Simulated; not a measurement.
Timings for C2H5AlF: r²SCAN, CCSD(T) and more

C2H5AlF (SMILES C[CH2][Al][F]) has 9 atoms, and is taken here as neutral and with spin multiplicity 2. A run at the CCSD(T)/def2-SVP level (85 basis functions) finished in 8.7 s, on 2 threads of an Arm Neoverse V2. Every run below took under ten seconds.

Neighbour distances: Al–F 1.68 Å, Al–C 2.00 Å, C–C 1.53 Å, C–H 1.10 to 1.11 Å. Single points, run with an electronic-structure code. Settings: unrestricted. Each run used 2 threads of an Arm Neoverse V2.

Method   Basis                       Energy (hartree)  Correlation energy (hartree)  Dipole (D)  Wall time  Notes
PBE0     def2-TZVPD (202 functions)  −421.30438        –                             2.05        7.2 s      also forces
MP2      def2-TZVPP (205 functions)  −420.79551        −0.66239                      –           3.9 s      8 frozen orbitals
CCSD(T)  def2-SVP (85 functions)     −420.40381        −0.57192                      –           8.7 s      8 frozen orbitals

No ratio to PBE0/def2-TZVPD is drawn for MP2/def2-TZVPP or CCSD(T)/def2-SVP, since the runs differ in settings.

Another geometry was used too. Neighbour distances: Al–F 1.66 Å, Al–C 2.05 Å, C–C 1.53 Å, C–H 1.09 to 1.10 Å. Single point, computed with an electronic-structure code. Settings: def2-SVP (85 functions); unrestricted; no search from other starts. r²SCAN-D4 took 2.3 s on 2 threads of an Arm Neoverse V2. Result: energy −421.18965 hartree.

The CCSD(T)/def2-SVP run was launched with:
    dft run input.yaml --threads 2 --pin off --max-ram 4350MiB --events-out events.jsonl --progress --plain --runs-dir runs

Times are wall-clock times, each measured once on a shared host, where other jobs can slow it. The program was a development build of December 2026, and later builds may differ in speed. Unless noted, its times include a search for a lower state from other starts. The results hold for the settings shown, and need not be converged.
